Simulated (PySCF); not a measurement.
C3H8Se2 at 2 levels of theory: results, times and hardware

C3H8Se2 (SMILES CC([SeH])C[SeH]) has 13 atoms, and is taken here as neutral and with spin multiplicity 1. An NMR calculation at the mPW1PW91/pcSseg-1 level (173 basis functions) finished in 22 s in PySCF, on 1 thread of an Intel Xeon at 2.8 GHz. Every run below took under a minute.

Neighbour distances: C–Se 1.98 to 2.00 Å, C–C 1.51 to 1.52 Å, Se–H 1.45 Å, C–H 1.09 Å. NMR calculations, computed with PySCF 2.14.0 (with in-house routines). Settings: density fitting. Hardware for each run: 1 thread of an Intel Xeon at 2.8 GHz.

Method    Basis                     Mean C shielding (ppm)  Mean H shielding (ppm)  HOMO–LUMO gap (eV)  Wall time  Notes
OPBE      def2-SVP (146 functions)  159.0                   29.72                   4.47                23 s
mPW1PW91  pcSseg-1 (173 functions)  147.1                   29.33                   6.62                22 s       continuum solvent, water

No cost ratio is given, since the runs differ in settings.

Times are wall-clock times, each measured once on a host shared with other jobs, which makes it rough. The results hold for the settings shown, and need not be converged.
